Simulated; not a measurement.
# B107GeN108: results and run times by method

The system is a supercell of composition B107GeN108 with a charge of −1 per cell. A run at the HSE06 level (216 atoms, 1×1×1 shifted k mesh) took 69 s, on one NVIDIA GB200 GPU and 8 threads of an Arm Neoverse V2.

Cell: 216 atoms, edges of 10.817 Å, angles of 90°, 5.86 Å³ per atom. Single point with forces, populations and analysis of states, computed with an electronic-structure code. Settings: plane waves to 420 eV with PAW; a 1×1×1 shifted k mesh; no spin polarisation; symmetry off. HSE06 took 69 s on one NVIDIA GB200 GPU and 8 threads of an Arm Neoverse V2. Result: gap 0.40 eV, largest force 0.221 eV/Å.

At one k point in this cell, the results of HSE06 may be off.

Another structure of this composition, at the start: 216 atoms, edges of 12.930, 12.930 and 12.991 Å, angles of 90°, 90° and 120°, 8.71 Å³ per atom. Relaxation of the atoms, run with an electronic-structure code. Settings: plane waves to 420 eV with PAW (an earlier set); a 1×1×1 k mesh; spin-polarised; total moment held. PBE took 2.8 min on 8 threads of an AMD EPYC 9R45 (Zen 5). Result: no gap, net moment 2.00 μB.

The HSE06 run was launched with `dft run in.yaml --threads 8 --pin off --max-ram 118750MiB --runs-dir r --events-out ev --progress --plain --backend cuda --devices 0, --max-vram 170GiB`.

Times are wall-clock times, each measured once on a host shared with other jobs, which makes it rough. Other jobs may have used the GPU too. The program was a development build of December 2026, and later builds may differ in speed. With spin, its times can include a search for a lower state. Gaps lie between the cell's highest filled and lowest empty level on the k mesh. The 1×1×1 mesh is coarse, and a denser one would cost more. The results hold for the settings shown, and need not be converged.
